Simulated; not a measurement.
# What HF and r²SCAN cost for C2H8OSiZn

C2H8OSiZn has 13 atoms, and is taken here as neutral and with spin multiplicity 1. A run at the r²SCAN-D4/def2-SVP level (131 basis functions) needed 3.6 s, on 2 threads of an Arm Neoverse V1.

Neighbour distances include: Si–O 1.61 Å, Si–C 1.91 Å, C–C 1.53 Å, Zn–H 1.70 Å. Single points, computed with an electronic-structure code. Hardware for each run: 2 threads of an Arm Neoverse V1.

| Method | Basis | Energy (hartree) | Wall time | Notes |
| --- | --- | --- | --- | --- |
| r²SCAN-D4 | def2-SVP (131 functions) | −2224.54586 | 3.6 s | no search from other starts |
| HF | STO-3G (50 functions) | −2196.07586 | 4.5 s |  |

No cost ratio is given, since the runs differ in settings.

The r²SCAN-D4/def2-SVP run was launched with `dft run input.yaml --threads 2 --pin off --max-ram 4350MiB --events-out events.jsonl --progress --plain --runs-dir runs`.

Each time is the wall time of a single run on a host shared with other jobs, which makes it rough. The times of the program are those of a development build of December 2026. Unless noted, its times include a search for a lower state from other starts. The results hold for the settings shown, and need not be converged.
